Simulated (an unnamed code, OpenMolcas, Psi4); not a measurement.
C2HClFIn at 14 levels of theory: results, times and hardware

C2HClFIn (SMILES C#[C][In]([F])[Cl]) has 6 atoms, and is taken here as neutral and with spin multiplicity 3, which need not be its ground state. A run at the CCSD(T)/def2-SVP level (91 basis functions) took 3.5 min in the unnamed code, on 1 thread of an Arm Neoverse V2.

Neighbour distances include: In–Cl 2.29 Å, In–F 1.93 Å, In–C 2.05 Å, C–C 1.21 Å. Single points, computed with the unnamed code. Settings: def2-SVP (91 functions); unrestricted; core potential. Each run used 1 thread of an Arm Neoverse V2.

Method   Energy (hartree)  Correlation energy (hartree)  Wall time  Notes
PBE      −826.14164        –                             71 s
SVWN5    −823.37906        –                             54 s
r²SCAN   −826.48225        –                             98 s
HF       −824.03663        –                             28 s
B3LYP    −826.59993        –                             43 s
HSE06    −826.16493        –                             44 s
PBE0     −826.18203        –                             34 s
B2PLYP   −825.94123        –                             1.7 min    12 frozen orbitals
MP2      −824.62829        −0.59166                      36 s       12 frozen orbitals
RPA@PBE  −824.94776        −1.01094                      1.9 min    12 frozen orbitals
CCSD(T)  −824.68902        −0.65239                      3.5 min    12 frozen orbitals

No ratio to PBE is drawn for the higher levels, because of different settings or searches for a lower state. MP2 gives 91 % of the correlation energy of CCSD(T).

The geometry is the same as above. Single points, run with Psi4 1.11. Settings: def2-SVP (91 functions); unrestricted; core potential.

Method  Energy (hartree)  Correlation energy (hartree)  Dipole (D)  Hardware                                               Notes
PBE     −826.14164        –                             4.51        1 thread, Intel Xeon Platinum 8488C (Sapphire Rapids)
M06-L   −826.65478        –                             5.26        1 thread, Intel Xeon Platinum 8488C (Sapphire Rapids)
HF      −824.03663        –                             5.20        1 thread, Intel Xeon 6975P-C (Granite Rapids)          also forces
HSE06   −826.21608        –                             5.49        1 thread, AMD EPYC 9R45 (Zen 5)                        also forces
B2PLYP  −825.94124        –                             –           1 thread, Intel Xeon 6975P-C (Granite Rapids)          12 frozen orbitals; density fitting for correlation
MP2     −824.62829        −0.59166                      –           1 thread, Intel Xeon 6975P-C (Granite Rapids)          12 frozen orbitals
MP3     −824.65777        −0.62114                      –           1 thread, Intel Xeon 6975P-C (Granite Rapids)          12 frozen orbitals
CCSD    −824.67091        −0.63429                      –           1 thread, AMD EPYC 9R45 (Zen 5)                        12 frozen orbitals

MP2 gives 93 % of the correlation energy of CCSD.

The geometry is the same as above. Single points, run with OpenMolcas 26.06. Settings: def2-SVP (91 functions); unrestricted; core potential. Each one ran with 1 thread of an Intel Xeon Platinum 8259CL (Cascade Lake).

Method  Energy (hartree)  Dipole (D)
PBE     −826.14164        4.51
r²SCAN  −826.48215        5.39
HF      −824.03663        5.20
B3LYP   −826.57863        4.73

The CCSD(T) run was launched with:
    dft run in.yaml --threads 1 --pin off --max-ram 3480MiB --events-out events.jsonl --progress --plain --runs-dir runs

Times are wall-clock times, each measured once on a shared host, where other jobs can slow it. The unnamed code was a development build of December 2026, and later builds may differ in speed. Unless noted, its times include a search for a lower state from other starts. Results belong to these settings; their convergence is not shown here.
